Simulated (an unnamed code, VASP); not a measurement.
What r²SCAN cost for Li3Sr

The system is a crystal of composition Li3Sr. A relaxation of cell and atoms at the r²SCAN level (4 atoms, 10×10×10 k mesh) took 60 s in the unnamed code, on 1 thread of an Arm Neoverse V1.

Starting cell: 4 atoms, space group Fm-3m, edges of 5.006 Å, angles of 60°, 22.17 Å³ per atom. Relaxation of cell and atoms, run with the unnamed code. Settings: plane waves to 500 eV with PAW; a 10×10×10 k mesh; no spin polarisation. r²SCAN took 60 s on 1 thread of an Arm Neoverse V1. Result: relaxed volume 30.86 Å³/atom, no gap.

Another cell: 4 atoms, space group Fm-3m, edges of 5.502 Å, angles of 60°, 29.44 Å³ per atom. Single point with fields on a grid, computed with VASP 6.6.1. Settings: plane waves to 520 eV with PAW (Li_sv, Sr_sv); a 10×10×10 k mesh; no spin polarisation; PBEsol. Result: no gap.

The r²SCAN run was launched with:
    dft run input.yaml --threads 1 --pin off --max-ram 2560MiB --backend cpu --events-out ev --progress --plain --runs-dir out

Times are wall-clock times, each measured once on a host shared with other jobs, which makes it rough. The unnamed code was a development build of December 2026, and later builds may differ in speed. Results belong to these settings; their convergence is not shown here.
